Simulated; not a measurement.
# The cost of calculations on C2H2BO

C2H2BO has 6 atoms, and is taken here with a charge of −1 and with spin multiplicity 1. A run at the CCSD(T)/def2-TZVPPD level (185 basis functions) finished in 51 s, on 2 threads of an Arm Neoverse V2.

Neighbour distances: C–O 1.39 Å, B–C 1.40 to 1.44 Å, O–H 0.96 Å, C–H 1.10 Å. Single points, run with an electronic-structure code. Settings: def2-TZVPPD (185 functions). Each run used 2 threads of an Arm Neoverse V2.
- PBE-D4: 2.3 s; energy −177.18562 hartree
- r²SCAN-D4: 4.2 s; energy −177.29128 hartree
- B3LYP-D4: 2.6 s; energy −177.41107 hartree
- PBE0-D4: 2.2 s; energy −177.17753 hartree, HOMO–LUMO gap 2.97 eV
- ωB97M-V: 9.0 s; energy −177.32548 hartree
- CCSD(T) (4 frozen orbitals): 51 s; energy −177.02630 hartree, correlation energy −0.70974 hartree

With matching settings and hardware, r²SCAN-D4 took about 1.9 times as long as PBE-D4, ωB97M-V about 4.0 times and CCSD(T) about 23 times.

The CCSD(T) run was launched with `dft run in.yaml --threads 2 --pin off --events-out ev --progress --plain --max-ram 4352MiB`.

Each time is the wall time of a single run on a host shared with other jobs, which makes it rough. The program was a development build of December 2026, and later builds may differ in speed. Unless noted, its times include a search for a lower state from other starts. The results hold for the settings shown, and need not be converged.
